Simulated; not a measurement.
# CH4FSi at 6 levels of theory: results, times and hardware

CH4FSi has 7 atoms, and is taken here with a charge of −1 and with spin multiplicity 1. A run at the CCSD(T)/def2-TZVPPD level (193 basis functions) took 51 s, on 2 threads of an Arm Neoverse V1.

Neighbour distances: Si–F 1.68 Å, Si–C 1.75 Å, C–H 1.09 Å, H–H 0.76 Å. No bond of normal length joins CH2FSi and H2, which come within 2.75 Å. Single points, run with an electronic-structure code. Settings: def2-TZVPPD (193 functions). Each one ran with 2 threads of an Arm Neoverse V1.

| Method | Energy (hartree) | Correlation energy (hartree) | HOMO–LUMO gap (eV) | Wall time | Notes |
| --- | --- | --- | --- | --- | --- |
| PBE-D4 | −429.63440 | – | – | 1.8 s |  |
| r²SCAN-D4 | −429.83606 | – | – | 4.2 s |  |
| B3LYP-D4 | −429.97114 | – | – | 2.9 s |  |
| PBE0-D4 | −429.66078 | – | 5.12 | 2.6 s |  |
| ωB97M-V | −429.85866 | – | – | 10 s |  |
| CCSD(T) | −429.24971 | −0.63112 | – | 51 s | 7 frozen orbitals |

At the same numerical settings on the same kind of machine, r²SCAN-D4 took about 2.3 times as long as PBE-D4, ωB97M-V about 5.6 times and CCSD(T) about 28 times.

The CCSD(T) run was launched with `dft run in.yaml --threads 2 --pin off --events-out ev --progress --plain --max-ram 4352MiB`.

Each time is the wall time of a single run on a host shared with other jobs, which makes it rough. The times of the program are those of a development build of December 2026. Unless noted, its times include a search for a lower state from other starts. The results hold for the settings shown, and need not be converged.
